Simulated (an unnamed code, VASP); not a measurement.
# Timings for Cd2Si22O48: r²SCAN

The system is a supercell of composition Cd2Si22O48. A run at the r²SCAN level (72 atoms, 1×1×1 shifted k mesh) took 4.5 s in the unnamed code, on one NVIDIA GB200 GPU and 8 threads of an Arm Neoverse V2.

Cell: 72 atoms, edges of 8.389, 8.389 and 8.036 Å, angles of 90°, 7.85 Å³ per atom. Single point with forces, populations and analysis of states, computed with the unnamed code. Settings: plane waves to 500 eV with PAW; a 1×1×1 shifted k mesh; spin-polarised; symmetry off. r²SCAN took 4.5 s on one NVIDIA GB200 GPU and 8 threads of an Arm Neoverse V2. Result: gap 0.05 eV, largest force 0.132 eV/Å, net moment 2.18 μB.

The cell is the same as above. Single point with forces, stress, populations and fields on a grid, run with VASP 6.6.1. Settings: plane waves to 520 eV with PAW (Cd, O, Si); a 1×1×1 shifted k mesh; spin-polarised; symmetry off; PBEsol with 1 MPI rank on an AMD EPYC 7R13 (Zen 3). Result: pressure 16.3 GPa, largest force 0.280 eV/Å, net moment 1.91 μB.

The r²SCAN run was launched with `dft run in.yaml --threads 8 --pin off --max-ram 118750MiB --runs-dir r --events-out ev --progress --plain --backend cuda --devices 0, --max-vram 170GiB`.

Times are wall-clock times, each measured once on a host shared with other jobs, which makes it rough. Other jobs may have used the GPU too. The unnamed code was a development build of December 2026, and later builds may differ in speed. With spin, its times can include a search for a lower state. Gaps lie between the cell's highest filled and lowest empty level on the k mesh. The 1×1×1 mesh is coarse, and a denser one would cost more. Results belong to these settings; their convergence is not shown here.
